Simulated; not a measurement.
# Timings for Ga31P33: PBEsol and HSE06

The system is a supercell of composition Ga31P33 with a charge of +3 per cell. A run at the HSE06 level (64 atoms, 1×1×1 shifted k mesh) finished in 49 s, on one NVIDIA GB200 GPU and 8 threads of an Arm Neoverse V2.

Cell: 64 atoms, edges of 10.877 Å, angles of 90°, 20.11 Å³ per atom. Single point with forces, populations and analysis of states, run with an electronic-structure code. Settings: plane waves to 420 eV with PAW; a 1×1×1 shifted k mesh; spin-polarised; symmetry off. HSE06 took 49 s on one NVIDIA GB200 GPU and 8 threads of an Arm Neoverse V2. Result: largest force 0.176 eV/Å.

At one k point in this cell, the results of HSE06 may be off.

Starting cell: 64 atoms, edges of 10.877 Å, angles of 90°, 20.11 Å³ per atom. Its atoms' positions may differ from those above. Relaxation of the atoms, computed with an electronic-structure code. Further output: populations. Settings: plane waves to 420 eV with PAW; a 1×1×1 shifted k mesh; spin-polarised; symmetry off. PBEsol took 6.1 s on one NVIDIA GB200 GPU and 8 threads of an Arm Neoverse V2. Result: gap 0.02 eV, net moment 0.73 μB.

The HSE06 run was launched with `dft run in.yaml --threads 8 --pin off --max-ram 118750MiB --runs-dir r --events-out ev --progress --plain --backend cuda --devices 0, --max-vram 170GiB`.

Times are wall-clock times, each measured once on a host shared with other jobs, which makes it rough. Other jobs may have used the GPU too. The program was a development build of December 2026, and later builds may differ in speed. With spin, its times can include a search for a lower state. Gaps lie between the cell's highest filled and lowest empty level on the k mesh. Results belong to these settings; their convergence is not shown here.
